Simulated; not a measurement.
# The cost of calculations on Al5N5

Al5N5 has 10 atoms, and is taken here with a charge of −1 and with spin multiplicity 2. A run at the HSE06-D4/def2-SVP level (160 basis functions) needed 7.0 s, on 4 threads of an Arm Neoverse V2, building on an earlier run.

Neighbour distances: Al–Al 2.90 Å, Al–N 1.72 Å. Single points, run with an electronic-structure code. Settings: def2-SVP (160 functions); unrestricted; no search from other starts. Each one ran with 4 threads of an Arm Neoverse V2.
- PBE-D4 (started from an earlier run): 5.5 s; energy −1484.52790 hartree
- HSE06-D4 (started from an earlier run): 7.0 s; energy −1484.56514 hartree
- PBE0-D4: 7.5 s; energy −1484.60488 hartree

No ratio to PBE-D4 is drawn for HSE06-D4 or PBE0-D4, because of different settings or a start from an earlier run.

The HSE06-D4 run was launched with `dft run in.yaml --threads 4 --pin off --events-out ev --progress --plain --max-ram 4787MiB`.

Each time is the wall time of a single run on a host shared with other jobs, which makes it rough. The times of the program are those of a development build of December 2026. Results belong to these settings; their convergence is not shown here.
